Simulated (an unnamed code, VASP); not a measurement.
# Ga3BAs4 at 4 levels of theory: results, times and hardware

The system is a crystal of composition Ga3BAs4. A run at the HSE06 level (8 atoms, 4×2×4 k mesh) needed 2.3 min in the unnamed code, on 4 threads of an Arm Neoverse V2.

Cell: 8 atoms, space group Pmm2, edges of 3.836, 7.707 and 5.478 Å, angles of 90°, 20.24 Å³ per atom. Single points with forces, stress and bands on a path, run with the unnamed code. Settings: no spin polarisation. Hardware for each run: 4 threads of an Arm Neoverse V2.

| Method | Basis | k mesh | Gap (eV) | Pressure (GPa) | Largest force (eV/Å) | Wall time | Notes |
| --- | --- | --- | --- | --- | --- | --- | --- |
| PBE | PAW, 420 eV | 6×4×6 | 0.49 | 2.7 | 0.248 | 25 s |  |
| r²SCAN | PAW, 500 eV | 6×4×6 | 0.76 | 0.0 | 0.004 | 30 s | also fields on a grid |
| HSE06 | PAW, 420 eV | 4×2×4 | 1.20 | 0.4 | 0.214 | 2.3 min |  |
| PBE0 | PAW, 420 eV | 4×2×4 | 1.85 | 0.2 | 0.196 | 2.2 min |  |

No ratio to PBE is drawn for r²SCAN, HSE06 or PBE0, since the runs differ in settings.

The cell is the same as above. Single points with forces and stress, run with VASP 6.6.1. Settings: plane waves to 520 eV with PAW (As, B, Ga_d); no spin polarisation.

| Method | k mesh | Gap (eV) | Pressure (GPa) | Largest force (eV/Å) | Notes |
| --- | --- | --- | --- | --- | --- |
| PBE | 6×4×6 | 0.49 | 2.9 | 0.250 | also fields on a grid |
| r²SCAN | 6×4×6 | 0.75 | 0.1 | 0.014 |  |
| PBE0 | 4×2×4 | 1.89 | 0.0 | 0.188 | PRECFOCK = Fast; also fields on a grid |

From PBE to r²SCAN the gap goes from 0.49 to 0.75 eV.

Starting cell: 8 atoms, space group Pmm2, edges of 3.878, 7.794 and 5.541 Å, angles of 90°, 20.93 Å³ per atom. Relaxation of cell and atoms, computed with the unnamed code. Settings: plane waves to 500 eV with PAW; a 6×4×4 k mesh; no spin polarisation. r²SCAN took 64 s on 4 threads of an Arm Neoverse V2. Result: relaxed volume 20.24 Å³/atom, gap 0.76 eV.

The HSE06 run was launched with `dft run input.yaml --threads 4 --pin off --max-ram 6451MiB --backend cpu --events-out ev --progress --plain --runs-dir out`.

Each time is the wall time of a single run on a shared host, where other jobs can slow it. The unnamed code was a development build of December 2026, and later builds may differ in speed. Gaps are read on the k mesh, which can miss the band edges. The results hold for the settings shown, and need not be converged.
